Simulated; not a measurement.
How long does B2PLYP take for C5H11O2?

C5H11O2 (SMILES CC(=O)[OH+]C(C)C) has 18 atoms, and is taken here with a charge of +1 and with spin multiplicity 1. A run at the B2PLYP/def2-TZVPP level finished in 34 s, on 4 threads of an Intel Xeon at 2.5 GHz (Skylake/Cascade Lake). Every run below took under a minute.

Neighbour distances: C–O 1.16 to 1.54 Å, C–C 1.47 to 1.50 Å, O–H 0.97 Å, C–H 1.09 Å. Single points, computed with an electronic-structure code. Settings: def2-TZVPP. Each one ran with 4 threads of an Intel Xeon at 2.5 GHz (Skylake/Cascade Lake).

Method     Energy (hartree)  Wall time  Notes
LDA        −344.53754        6.4 s
PBE-D4     −347.04979        9.4 s
r²SCAN-D4  −347.27834        15 s
B3LYP-D4   −347.49573        13 s
PBE0-D4    −347.07469        13 s
ωB97M-V    −347.31624        30 s
B2PLYP     −347.18467        34 s       7 frozen orbitals

With matching settings and hardware, r²SCAN-D4 took about 1.6 times as long as PBE-D4, ωB97M-V about 3.2 times and B2PLYP about 3.6 times.

The B2PLYP run was launched with:
    dft run input.yaml --threads 4 --pin off --max-ram 10240MiB --backend cpu --events-out ev --progress --plain --runs-dir out

Each time is the wall time of a single run on a shared host, where other jobs can slow it. The program was a development build of December 2026, and later builds may differ in speed. Unless noted, its times include a search for a lower state from other starts. The results hold for the settings shown, and need not be converged.
